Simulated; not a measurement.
# CH9AlSSi2 at 2 levels of theory: results, times and hardware

CH9AlSSi2 has 14 atoms, and is taken here with a charge of +1 and with spin multiplicity 2. A run at the LC-ωPBE/aug-cc-pVTZ level (453 basis functions) took 24 s, on 4 threads of an Arm Neoverse V2.

Neighbour distances include: Si–S 2.24 Å, Al–S 2.52 Å, Si–Si 2.33 Å, Al–Si 2.47 Å. Single point, computed with an electronic-structure code. Settings: cc-pVDZ (131 functions); unrestricted. LDA took 2.6 s on 4 threads of an Arm Neoverse V2. Result: energy −1257.65037 hartree.

Another geometry was used too. Neighbour distances include: Si–S 2.18 Å, Al–S 2.46 Å, Si–Si 2.45 Å, Al–Si 2.52 Å. The geometry need not be a minimum. Single point with forces, computed with an electronic-structure code. Settings: aug-cc-pVTZ (453 functions); unrestricted. LC-ωPBE took 24 s on 4 threads of an Arm Neoverse V2. Result: energy −1262.48266 hartree.

The LC-ωPBE/aug-cc-pVTZ run was launched with `dft run in.yaml --threads 4 --pin off --events-out ev --progress --plain --max-ram 10444MiB`.

Times are wall-clock times, each measured once on a host shared with other jobs, which makes it rough. The times of the program are those of a development build of December 2026. Unless noted, its times include a search for a lower state from other starts. Results belong to these settings; their convergence is not shown here.
